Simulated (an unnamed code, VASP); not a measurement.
# Cs8Pb8Cl24: PBEsol and r²SCAN

The system is a supercell of composition Cs8Pb8Cl24. A run at the r²SCAN level (40 atoms, 1×1×1 shifted k mesh) finished in 3.2 h in VASP, with 1 MPI rank on an Intel Xeon Platinum 8259CL (Cascade Lake).

Starting cell: 40 atoms, edges of 11.234 Å, angles of 90°, 35.45 Å³ per atom. Relaxation of the atoms, computed with the unnamed code. Further output: populations. Settings: plane waves to 420 eV with PAW; a 1×1×1 shifted k mesh; no spin polarisation; symmetry off. PBEsol result: gap 3.48 eV.

Cell: 40 atoms, edges of 11.234 Å, angles of 90°, 35.45 Å³ per atom. Its atoms' positions may differ from those above. Single point with forces and stress, computed with VASP 6.6.1. Settings: plane waves to 440 eV with PAW (Cl, Cs_sv, Pb_d); a 1×1×1 shifted k mesh; no spin polarisation; symmetry off. r²SCAN took 3.2 h with 1 MPI rank on an Intel Xeon Platinum 8259CL (Cascade Lake). Result: gap 3.92 eV, pressure 0.7 GPa, largest force 0.165 eV/Å.

The time of r²SCAN includes a first step with PBE, which took 56 min.

Each step of the r²SCAN run was launched with `mpirun -np 1 vasp_std > vasp.out`.

Times are wall-clock times, each measured once on a shared host, where other jobs can slow it. The unnamed code was a development build of December 2026. Gaps lie between the cell's highest filled and lowest empty level on the k mesh. The results hold for the settings shown, and need not be converged.
